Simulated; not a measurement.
# Timings for GaSiNH3: HF and r²SCAN

GaSiNH3 (SMILES [NH+]1=[Si][GaH2-]1) has 6 atoms, and is taken here as neutral and with spin multiplicity 2. A run at the r²SCAN-D4/def2-SVP level (79 basis functions) needed 8.1 s, on 1 thread of an AMD EPYC (Zen 3). Every run below took under ten seconds.

Neighbour distances include: Ga–Si 2.48 Å, Ga–N 1.96 Å, Si–N 1.70 Å, Ga–H 1.58 Å. Single points, run with an electronic-structure code. Settings: unrestricted. Hardware for each run: 1 thread of an AMD EPYC (Zen 3).

| Method | Basis | Energy (hartree) | Wall time | Notes |
| --- | --- | --- | --- | --- |
| r²SCAN-D4 | def2-SVP (79 functions) | −2270.40711 | 8.1 s | no search from other starts |
| HF | STO-3G (35 functions) | −2242.06108 | 7.8 s |  |

No ratio is drawn from the two times, since the runs differ in settings.

The r²SCAN-D4/def2-SVP run was launched with `dft run input.yaml --threads 1 --pin off --max-ram 2610MiB --events-out events.jsonl --progress --plain --runs-dir runs`.

Times are wall-clock times, each measured once on a shared host, where other jobs can slow it. The program was a development build of December 2026, and later builds may differ in speed. Unless noted, its times include a search for a lower state from other starts. Results belong to these settings; their convergence is not shown here.
